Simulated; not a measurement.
# The cost of calculations on C2H9ClSi3

C2H9ClSi3 has 15 atoms, and is taken here as neutral and with spin multiplicity 1. A geometry optimisation at the PBE0-D4/STO-3G level (55 basis functions) took 4.4 min, on 1 thread of an Arm Neoverse N1. Every run below took under five minutes.

Neighbour distances at the start include: Si–Si 2.36 Å, C–Cl 1.82 Å, Si–C 1.77 to 1.83 Å, Si–H 1.44 to 1.52 Å. Geometry optimisations, run with an electronic-structure code.

| Method | Basis | Energy (hartree) | Dipole (D) | Wall time | Hardware |
| --- | --- | --- | --- | --- | --- |
| PBE | 6-31G* (124 functions) | −1409.42920 | 0.82 | 64 s | 2 threads, AMD EPYC 7R43 (Zen 3) |
| PBE0-D4 | STO-3G (55 functions) | −1393.72605 | 2.95 | 4.4 min | 1 thread, Arm Neoverse N1 |

No ratio is drawn from the two times, since the runs differ in hardware and settings.

The PBE0-D4/STO-3G run was launched with `dft run input.yaml --threads 1 --pin off --max-ram 2048MiB --backend cpu --events-out ev --progress --plain --runs-dir out`.

Times are wall-clock times, each measured once on a host shared with other jobs, which makes it rough. The times of the program are those of a development build of December 2026. Unless noted, its times include a search for a lower state from other starts. Results belong to these settings; their convergence is not shown here.
